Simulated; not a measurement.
# Sn4Se4: results and run times by method

The system is a sheet of composition Sn4Se4. A run at the r²SCAN level (8 atoms, 10×10×1 k mesh) finished in 35 s, on 4 threads of an Intel Xeon Platinum 8488C (Sapphire Rapids). Every run below took under a minute.

Cell: 8 atoms, edges of 4.190, 4.460 and 41.021 Å, angles of 90°. Single points, run with an electronic-structure code. Settings: a 10×10×1 k mesh; no spin polarisation. Hardware for each run: 4 threads of an Intel Xeon Platinum 8488C (Sapphire Rapids).

| Method | Basis | Gap (eV) | Wall time |
| --- | --- | --- | --- |
| LDA | PAW, 420 eV | 0.81 | 20 s |
| r²SCAN | PAW, 500 eV | 1.18 | 35 s |

No cost ratio is given, since the runs differ in settings.

The r²SCAN run was launched with `dft run input.yaml --threads 4 --pin off --max-ram 16384MiB --backend cpu --events-out ev --progress --plain --runs-dir out`.

Each time is the wall time of a single run on a shared host, where other jobs can slow it. The program was a development build of December 2026, and later builds may differ in speed. Gaps are read on the k mesh, which can miss the band edges. Results belong to these settings; their convergence is not shown here.
